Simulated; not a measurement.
# What PBE and r²SCAN cost for Cd3Te2Se

The system is a crystal of composition Cd3Te2Se. A run at the r²SCAN level (6 atoms, 12×12×12 k mesh) needed 9.1 min, on 4 threads of an Arm Neoverse V1. Every run below took under ten minutes.

Cell: 6 atoms, space group I-4m2, edges of 10.222 Å, angles of 154.1°, 154.1° and 37°, 33.95 Å³ per atom. Single points with forces and stress, run with an electronic-structure code. Settings: no spin polarisation. Hardware for each run: 4 threads of an Arm Neoverse V1.

| Method | Basis | k mesh | Gap (eV) | Pressure (GPa) | Largest force (eV/Å) | Wall time | Notes |
| --- | --- | --- | --- | --- | --- | --- | --- |
| LDA | PAW, 420 eV | 12×12×12 | 0.20 | −3.7 | 0.020 | 5.5 min | also bands on a path, DOS, Bader charges, populations and fields on a grid |
| PBE | PAW, 420 eV | 6×6×6 | 0.45 | 0.0 | 0.004 | 9.7 s |  |
| r²SCAN | PAW, 500 eV | 12×12×12 | 0.93 | −1.1 | 0.020 | 9.1 min | also bands on a path, DOS, Bader charges, populations and fields on a grid |

No ratio to PBE is drawn for r²SCAN, since the runs differ in settings.

The r²SCAN run was launched with `dft run input.yaml --threads 4 --pin off --max-ram 8192MiB --backend cpu --events-out ev --progress --plain --runs-dir out`.

Each time is the wall time of a single run on a shared host, where other jobs can slow it. The program was a development build of December 2026, and later builds may differ in speed. Gaps are read on the k mesh, which can miss the band edges. The results hold for the settings shown, and need not be converged.
